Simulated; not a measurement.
Timings for Al48BiO71: PBE, HSE06 and more

The system is a supercell of composition Al48BiO71 with a charge of −1 per cell. A run at the HSE06 level (120 atoms, 1×1×1 shifted k mesh) finished in 54 s, on one NVIDIA H100 GPU and 4 threads of an AMD EPYC 7R13 (Zen 3).

Cell: 120 atoms, edges of 9.548, 9.548 and 13.014 Å, angles of 90°, 90° and 120°, 8.56 Å³ per atom. Single points with forces, populations and analysis of states, computed with an electronic-structure code. Settings: a 1×1×1 shifted k mesh; no spin polarisation; symmetry off. Each one ran with one NVIDIA H100 GPU and 4 threads of an AMD EPYC 7R13 (Zen 3).

Method  Basis        Gap (eV)  Largest force (eV/Å)  Wall time  Notes
LDA     PAW, 420 eV  3.01      0.167                 6.9 s
PBE     PAW, 420 eV  3.09      0.087                 4.0 s
r²SCAN  PAW, 500 eV  3.68      0.220                 11 s       also fields on a grid
HSE06   PAW, 420 eV  4.31      0.218                 54 s

No ratio to PBE is drawn for r²SCAN or HSE06, because of different settings or a GPU on a shared host. From PBE to HSE06 the gap goes from 3.09 to 4.31 eV.

Starting cell: 120 atoms, edges of 9.548, 9.548 and 13.014 Å, angles of 90°, 90° and 120°, 8.56 Å³ per atom. Its atoms' positions may differ from those above. Relaxation of the atoms, computed with an electronic-structure code. Further output: populations and analysis of states. Settings: plane waves to 420 eV with PAW; a 1×1×1 shifted k mesh; no spin polarisation; symmetry off. HSE06 took 48 s on one NVIDIA GB200 GPU and 8 threads of an Arm Neoverse V2. Result: gap 4.36 eV.

The HSE06 (single point) run was launched with:
    dft run in.yaml --threads 4 --pin off --max-ram 61750MiB --runs-dir r --events-out ev --progress --plain --backend cuda --devices 0, --max-vram 37GiB

Times are wall-clock times, each measured once on a shared host, where other jobs can slow it. Other jobs may have used the GPU too. The times of the program are those of a development build of December 2026. Gaps lie between the cell's highest filled and lowest empty level on the k mesh. The 1×1×1 mesh is coarse, and a denser one would cost more. The results hold for the settings shown, and need not be converged.
